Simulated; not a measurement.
# What PBE and CCSD(T) cost for CH4AlLi

CH4AlLi has 7 atoms, and is taken here as neutral and with spin multiplicity 1. A run at the CCSD(T)/def2-TZVPP level (148 basis functions) took 10 s, on 2 threads of an Arm Neoverse V1.

Neighbour distances include: Al–C 1.86 Å, Li–Al 2.45 Å, Li–C 2.01 Å, Al–H 1.58 to 1.67 Å. Single points, computed with an electronic-structure code. Settings: def2-TZVPP (148 functions). Hardware for each run: 2 threads of an Arm Neoverse V1.

| Method | Energy (hartree) | Correlation energy (hartree) | HOMO–LUMO gap (eV) | Wall time | Notes |
| --- | --- | --- | --- | --- | --- |
| PBE-D4 | −290.23370 | – | – | 1.4 s |  |
| r²SCAN-D4 | −290.39518 | – | – | 3.0 s |  |
| B3LYP-D4 | −290.49789 | – | – | 1.9 s |  |
| PBE0-D4 | −290.26753 | – | 4.38 | 1.7 s |  |
| ωB97M-V | −290.39683 | – | – | 7.5 s |  |
| CCSD(T) | −289.90804 | −0.36057 | – | 10 s | 6 frozen orbitals |

With matching settings and hardware, r²SCAN-D4 took about 2.1 times as long as PBE-D4, ωB97M-V about 5.4 times and CCSD(T) about 7.2 times.

Neighbour distances at the start include: Al–C 1.88 Å, Li–Al 2.46 Å, Li–C 2.01 Å, Al–H 1.60 to 1.68 Å. Geometry optimisations, run with an electronic-structure code. Settings: def2-TZVP (106 functions). Each one ran with 1 thread of an Arm Neoverse V2.

| Method | Energy (hartree) | Dipole (D) | Wall time |
| --- | --- | --- | --- |
| r²SCAN-D4 | −290.39303 | 4.48 | 47 s |
| PBE0-D4 | −290.26562 | 4.32 | 20 s |

No cost ratio is given, because of possibly different numbers of steps.

The CCSD(T)/def2-TZVPP run was launched with `dft run in.yaml --threads 2 --pin off --events-out ev --progress --plain --max-ram 4352MiB`.

Times are wall-clock times, each measured once on a shared host, where other jobs can slow it. The program was a development build of December 2026, and later builds may differ in speed. Unless noted, its times include a search for a lower state from other starts. The results hold for the settings shown, and need not be converged.
